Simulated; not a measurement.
# How long does r²SCAN take for Cd3ZnS4?

The system is a crystal of composition Cd3ZnS4. A run at the r²SCAN level (8 atoms, 8×8×4 k mesh) needed 60 s, on 4 threads of an Arm Neoverse V2, building on an earlier run. Every run below took under five minutes.

Cell: 8 atoms, space group P-4m2, edges of 4.087, 4.087 and 11.708 Å, angles of 90°, 24.45 Å³ per atom. Single points, computed with an electronic-structure code. Settings: no spin polarisation. Each one ran with 4 threads of an Arm Neoverse V2.
- PBE (plane waves to 420 eV with PAW; 4×4×2 mesh; also forces and stress): 2.5 s; gap 1.17 eV, pressure 0.0 GPa, largest force 0.004 eV/Å
- PBEsol (plane waves to 420 eV with PAW; 8×8×4 mesh; also forces, stress, bands on a path, DOS, Bader charges, populations and fields on a grid): 1.7 min; gap 1.04 eV, pressure −3.0 GPa, largest force 0.020 eV/Å
- r²SCAN (plane waves to 500 eV with PAW; 8×8×4 mesh; started from an earlier run; also bands on a path): 60 s; gap 1.63 eV

No ratio to PBE is drawn for r²SCAN, since the runs differ in settings.

The r²SCAN run was launched with `dft run input.yaml --threads 4 --pin off --max-ram 8192MiB --backend cpu --events-out ev --progress --plain --runs-dir out`.

Times are wall-clock times, each measured once on a host shared with other jobs, which makes it rough. The times of the program are those of a development build of December 2026. Gaps are read on the k mesh, which can miss the band edges. The results hold for the settings shown, and need not be converged.
